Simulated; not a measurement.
# What PBE and RPA@PBE cost for Li21

Li21 has 21 atoms, and is taken here with a charge of −1 and with spin multiplicity 1. A run at the RPA@PBE/def2-TZVPD level (357 basis functions) needed 43 s, on 4 threads of an Arm Neoverse V2, building on an earlier run. Every run below took under a minute.

Neighbour distances: Li–Li 2.62 to 3.19 Å. Single points, run with an electronic-structure code. Settings: no search from other starts. Each one ran with 4 threads of an Arm Neoverse V2.

| Method | Basis | Energy (hartree) | Correlation energy (hartree) | HOMO–LUMO gap (eV) | Wall time | Notes |
| --- | --- | --- | --- | --- | --- | --- |
| PBE | def2-TZVPD (357 functions) | −157.61852 | – | 0.32 | 16 s | started from an earlier run; also forces |
| r²SCAN | def2-TZVPD (357 functions) | −157.95747 | – | 0.37 | 28 s | started from an earlier run |
| HF | STO-3G (105 functions) | −154.08944 | – | 3.82 | 1.2 s |  |
| CAM-B3LYP | def2-TZVPD (357 functions) | −157.67218 | – | 2.23 | 33 s | started from an earlier run |
| PBE0 | def2-TZVPD (357 functions) | −157.69076 | – | 1.05 | 28 s | started from an earlier run |
| B2PLYP | def2-TZVPD (357 functions) | −157.85850 | – | – | 53 s | no frozen orbitals; started from an earlier run |
| MP2 | def2-TZVPD (357 functions) | −157.49597 | −1.07355 | – | 27 s | no frozen orbitals; started from an earlier run |
| RPA@PBE | def2-TZVPD (357 functions) | −158.49899 | −2.14048 | – | 43 s | no frozen orbitals; started from an earlier run |

No ratio to PBE/def2-TZVPD is drawn for the higher levels, since the runs differ in settings. The highest filled level lies above zero in at least one run, where the extra charge is then held only by the finite basis.

The RPA@PBE/def2-TZVPD run was launched with `dft run in.yaml --threads 4 --pin off --events-out ev --progress --plain --max-ram 4787MiB`.

Each time is the wall time of a single run on a shared host, where other jobs can slow it. The times of the program are those of a development build of December 2026. The results hold for the settings shown, and need not be converged.
